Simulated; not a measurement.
# How long does r²SCANh take for ZrH2O2Br2?

ZrH2O2Br2 (SMILES [OH][Zr]([OH])([Br])[Br]) has 7 atoms, and is taken here as neutral and with spin multiplicity 3, which need not be its ground state. A run at the r²SCANh-D3(BJ)-ATM/def2-TZVPD level (252 basis functions) needed 2.6 min, on 4 threads of an Arm Neoverse V2.

Neighbour distances: Zr–Br 2.51 Å, Zr–O 1.89 Å, O–H 0.95 Å. Single points, run with an electronic-structure code. Settings: core potential. Each one ran with 4 threads of an Arm Neoverse V2.

| Method | Basis | Energy (hartree) | Dipole (D) | Wall time | Notes |
| --- | --- | --- | --- | --- | --- |
| B97 | def2-mTZVP (159 functions) | −5346.86195 | 1.89 | 27 s | unrestricted; also forces |
| r²SCANh-D3(BJ)-ATM | def2-TZVPD (252 functions) | −5347.09967 | – | 2.6 min | restricted open-shell |

No cost ratio is given, since the runs differ in settings.

The r²SCANh-D3(BJ)-ATM/def2-TZVPD run was launched with `dft run in.yaml --threads 4 --pin off --events-out ev --progress --plain --max-ram 11315MiB`.

Each time is the wall time of a single run on a host shared with other jobs, which makes it rough. The times of the program are those of a development build of December 2026. Unless noted, its times include a search for a lower state from other starts. Results belong to these settings; their convergence is not shown here.
